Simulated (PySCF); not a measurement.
# What r²SCAN and B3LYP cost for ErF2

ErF2 has 3 atoms, and is taken here with a charge of +1 and with spin multiplicity 1. A run at the B3LYP level (61 basis functions) finished in 0.90 s in PySCF, on 2 threads of an AMD EPYC 9R45 (Zen 5), building on an earlier run.

Neighbour distances: Er–F 1.91 Å. Single points with forces, computed with PySCF 2.14.0. Settings: Er lcecp-1-SVP with ECP57, F def2-SVP (61 functions); density fitting; 11 f electrons in the core, outside the multiplicity; started from an earlier run. Each run used 2 threads of an AMD EPYC 9R45 (Zen 5).

| Method | Energy (hartree) | HOMO–LUMO gap (eV) | Wall time |
| --- | --- | --- | --- |
| r²SCAN | −237.60280 | 6.33 | 1.2 s |
| B3LYP | −237.68083 | 7.16 | 0.90 s |

No cost ratio is given, because of a start from an earlier run.

The B3LYP run was launched with `OMP_NUM_THREADS=2 python run.py`.

Times are wall-clock times, each measured once on a host shared with other jobs, which makes it rough. Results belong to these settings; their convergence is not shown here.
